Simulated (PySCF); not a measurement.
# GeSiN2H7 at 2 levels of theory: results, times and hardware

GeSiN2H7 (SMILES [SiH2]N[NH][GeH3]) has 11 atoms, and is taken here as neutral and with spin multiplicity 2. A run at the B3LYP-D3(BJ)/def2-TZVP level (189 basis functions) took 38 s in PySCF, on 1 thread of an Intel Xeon at 2.5 GHz. Every run below took under a minute.

Neighbour distances include: Ge–N 1.85 Å, Si–N 1.75 Å, N–N 1.39 Å, Ge–H 1.54 to 1.55 Å. Single points, computed with PySCF 2.14.0 (with in-house routines). Settings: unrestricted; density fitting. Hardware for each run: 1 thread of an Intel Xeon at 2.5 GHz.
- HF (aug-pcseg-1, 172 functions): 13 s; energy −2476.87925 hartree, dipole 0.49 D
- B3LYP-D3(BJ) (def2-TZVP, 189 functions): 38 s; energy −2480.27559 hartree, dipole 0.88 D

No cost ratio is given, since the runs differ in settings.

Each time is the wall time of a single run on a shared host, where other jobs can slow it. Results belong to these settings; their convergence is not shown here.
